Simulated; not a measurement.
# The cost of calculations on CH4BCl2O

CH4BCl2O has 9 atoms, and is taken here as neutral and with spin multiplicity 2. A run at the PBE0-D4/def2-SVP level (98 basis functions) finished in 4.0 s, on 1 thread of an Intel Xeon 6975P-C (Granite Rapids).

Neighbour distances include: C–Cl 1.80 Å, B–Cl 1.76 Å, B–O 1.33 Å, B–C 1.58 Å. No bond of normal length joins CH3BCl2O and H, which come within 2.24 Å. Single point with forces, run with an electronic-structure code. Settings: def2-SVP (98 functions); unrestricted. PBE0-D4 took 4.0 s on 1 thread of an Intel Xeon 6975P-C (Granite Rapids). Result: energy −1060.14205 hartree, dipole 1.15 D.

Another geometry was used too. Neighbour distances include: C–Cl 1.80 Å, B–Cl 1.78 Å, B–O 1.32 Å, B–C 1.59 Å. No bond of normal length joins CH3BCl2O and H, which come within 1.21 Å. Single point with forces, run with an electronic-structure code. Settings: def2-SVP (98 functions); unrestricted. HF took 2.5 s on 1 thread of an Arm Neoverse V2. Result: energy −1058.35042 hartree, dipole 1.60 D.

The PBE0-D4 run was launched with `dft run input.yaml --threads 1 --pin off --max-ram 2560MiB --backend cpu --events-out ev --progress --plain --runs-dir out`.

Each time is the wall time of a single run on a host shared with other jobs, which makes it rough. The times of the program are those of a development build of December 2026. Unless noted, its times include a search for a lower state from other starts. The results hold for the settings shown, and need not be converged.
